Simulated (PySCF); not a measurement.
# How long does CAM-B3LYP take for C6H12Cl2?

C6H12Cl2 (SMILES CC(C)(C)CC(Cl)Cl) has 20 atoms, and is taken here as neutral and with spin multiplicity 1. A run at the CAM-B3LYP/def2-SVPD level (270 basis functions) took 73 s in PySCF, on 1 thread of an AMD EPYC. Every run below took under five minutes.

Neighbour distances: C–Cl 1.79 Å, C–C 1.52 to 1.55 Å, C–H 1.10 Å. NMR calculation, run with PySCF 2.14.0 (with in-house routines). Settings: pcSseg-1 (210 functions); density fitting; continuum solvent, chloroform. WP04 took 77 s on 1 thread of an AMD EPYC. Result: mean C shielding 125.8 ppm, mean H shielding 29.86 ppm, HOMO–LUMO gap 7.25 eV.

The geometry is the same as above. Single point, run with PySCF 2.14.0 (with in-house routines). Settings: def2-SVPD (270 functions); density fitting; continuum solvent, chloroform. CAM-B3LYP took 73 s on 1 thread of an AMD EPYC. Result: energy −1155.71876 hartree, HOMO–LUMO gap 10.54 eV, dipole 2.66 D.

Times are wall-clock times, each measured once on a host shared with other jobs, which makes it rough. The results hold for the settings shown, and need not be converged.
